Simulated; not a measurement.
# The cost of calculations on ZrH2O2IF

ZrH2O2IF has 7 atoms, and is taken here with a charge of +1 and with spin multiplicity 2. A run at the PBE-QIDH/x2c-TZVPPall level (260 basis functions) needed 1.9 min, on 4 threads of an Arm Neoverse V1. Every run below took under five minutes.

Neighbour distances: Zr–I 2.75 Å, Zr–F 1.90 Å, Zr–O 1.90 Å, O–H 0.95 Å. Single points with forces, computed with an electronic-structure code. Settings: x2c-TZVPPall (260 functions); unrestricted. Each one ran with 4 threads of an Arm Neoverse V1.

| Method | Energy (hartree) | Wall time | Notes |
| --- | --- | --- | --- |
| B97M-V | −10963.90940 | 30 s | no search from other starts |
| PBE-QIDH | −10963.99370 | 1.9 min | 35 frozen orbitals |

No ratio is drawn from the two times, since the runs differ in settings.

The PBE-QIDH run was launched with `dft run in.yaml --threads 4 --pin off --events-out ev --progress --plain --max-ram 10444MiB`.

Each time is the wall time of a single run on a shared host, where other jobs can slow it. The program was a development build of December 2026, and later builds may differ in speed. Unless noted, its times include a search for a lower state from other starts. The results hold for the settings shown, and need not be converged.
